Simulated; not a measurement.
# Timings for CH4BrClMgO: B3LYP and PBE0

CH4BrClMgO has 9 atoms, and is taken here as neutral and with spin multiplicity 1. A geometry optimisation at the PBE0-D4/def2-SVP level (116 basis functions) needed 69 s, on 2 threads of an Arm Neoverse V2. Every run below took under five minutes.

Neighbour distances at the start include: Mg–Br 2.56 Å, Mg–Cl 2.18 Å, C–O 1.40 Å, O–H 0.97 Å. No bond of normal length joins MgBrCl and CH4O, which come within 2.81 Å. Geometry optimisation, computed with an electronic-structure code. Settings: def2-SVP (116 functions). PBE0-D4 took 69 s on 2 threads of an Arm Neoverse V2. Result: energy −3349.06159 hartree, dipole 5.86 D.

Neighbour distances at the start include: Mg–Br 2.56 Å, Mg–Cl 2.19 Å, C–O 1.41 Å, O–H 0.97 Å. No bond of normal length joins MgBrCl and CH4O, which come within 2.81 Å. Geometry optimisation, computed with an electronic-structure code. Settings: def2-SVP (116 functions). B3LYP-D4 took 50 s on 2 threads of an Intel Xeon Platinum 8488C (Sapphire Rapids). Result: energy −3349.81422 hartree, dipole 5.91 D.

The PBE0-D4 run was launched with `dft run input.yaml --threads 2 --pin off --max-ram 3072MiB --backend cpu --events-out ev --progress --plain --runs-dir out`.

Times are wall-clock times, each measured once on a shared host, where other jobs can slow it. The program was a development build of December 2026, and later builds may differ in speed. Unless noted, its times include a search for a lower state from other starts. The results hold for the settings shown, and need not be converged.
